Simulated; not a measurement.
Timings for CH5FOSiZn: LDA, CCSD(T) and more

CH5FOSiZn (SMILES C[O][Zn][SiH2]F) has 10 atoms, and is taken here as neutral and with spin multiplicity 1. A run at the CCSD(T)/def2-TZVPP level (269 basis functions) finished in 4.0 min, on 4 threads of an Arm Neoverse V2. Every run below took under five minutes.

Neighbour distances include: Zn–Si 2.35 Å, Zn–O 1.77 Å, Si–F 1.61 Å, C–O 1.40 Å. Single points, computed with an electronic-structure code. Each run used 4 threads of an Arm Neoverse V2.

Method        Basis                       Energy (hartree)  Correlation energy (hartree)  HOMO–LUMO gap (eV)  Dipole (D)  Wall time  Notes
LDA           def2-TZVPP (269 functions)  −2279.62104       –                             3.72                –           1.3 s
BLYP-D4       def2-TZVPP (269 functions)  −2285.29234       –                             3.80                –           2.0 s
B97M-V        def2-TZVPP (269 functions)  −2284.74421       –                             4.23                –           9.5 s
r²SCAN-D4     def2-TZVPP (269 functions)  −2285.09310       –                             4.30                0.92        4.8 s      also forces
CAM-B3LYP-D4  def2-TZVPP (269 functions)  −2285.29309       –                             8.36                –           3.9 s
HSE06-D4      def2-TZVPP (269 functions)  −2284.62224       –                             5.21                –           3.5 s
PBE0-D4       def2-TZVPP (269 functions)  −2284.64076       –                             5.99                –           3.5 s
PBE-QIDH      def2-TZVPP (269 functions)  −2284.27684       –                             –                   –           5.5 s      17 frozen orbitals
MP2           def2-QZVPP (491 functions)  −2283.43624       −1.39313                      –                   –           19 s       17 frozen orbitals
RPA@PBE       def2-TZVPP (269 functions)  −2283.78865       −1.90339                      –                   –           4.9 s      17 frozen orbitals
CCSD(T)       def2-TZVPP (269 functions)  −2283.29750       −1.31660                      –                   –           4.0 min    17 frozen orbitals

On like hardware and at like settings, PBE-QIDH/def2-TZVPP took about 4.2 times as long as LDA/def2-TZVPP, RPA@PBE/def2-TZVPP about 3.7 times and CCSD(T)/def2-TZVPP about 180 times. No ratio to LDA/def2-TZVPP is drawn for r²SCAN-D4/def2-TZVPP or MP2/def2-QZVPP, since the runs differ in settings.

The CCSD(T)/def2-TZVPP run was launched with:
    dft run in.yaml --threads 4 --pin off --events-out ev --progress --plain --max-ram 10444MiB

Each time is the wall time of a single run on a shared host, where other jobs can slow it. The program was a development build of December 2026, and later builds may differ in speed. Unless noted, its times include a search for a lower state from other starts. The results hold for the settings shown, and need not be converged.
